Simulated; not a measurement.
# What PBE and RPA@PBE cost for Pt2Si2

Pt2Si2 has 4 atoms, and is taken here as neutral and with spin multiplicity 3, which need not be its ground state. A run at the RPA@PBE/def2-TZVP level (154 basis functions) took 6.0 s, on 4 threads of an Arm Neoverse V2, building on an earlier run. Every run below took under a minute.

Neighbour distances: Pt–Si 2.25 Å, Si–Si 2.66 Å. Single points, computed with an electronic-structure code. Settings: def2-TZVP (154 functions); unrestricted; no search from other starts; core potential; started from an earlier run. Each one ran with 4 threads of an Arm Neoverse V2.

| Method | Energy (hartree) | Correlation energy (hartree) | Wall time | Notes |
| --- | --- | --- | --- | --- |
| LDA | −815.17537 | – | 1.6 s |  |
| PBE-D4 | −817.60170 | – | 2.9 s |  |
| r²SCAN-D4 | −817.83409 | – | 9.5 s |  |
| B3LYP-D4 | −817.89161 | – | 4.6 s |  |
| PBE0-D4 | −817.51301 | – | 4.8 s |  |
| ωB97M-V | −817.52158 | – | 18 s |  |
| RPA@PBE | −816.18356 | −1.54745 | 6.0 s | 10 frozen orbitals |

No ratio to PBE-D4 is drawn for the higher levels, because of a start from an earlier run.

The RPA@PBE run was launched with `dft run in.yaml --threads 4 --pin off --events-out ev --progress --plain --max-ram 3916MiB`.

Times are wall-clock times, each measured once on a host shared with other jobs, which makes it rough. The program was a development build of December 2026, and later builds may differ in speed. Results belong to these settings; their convergence is not shown here.
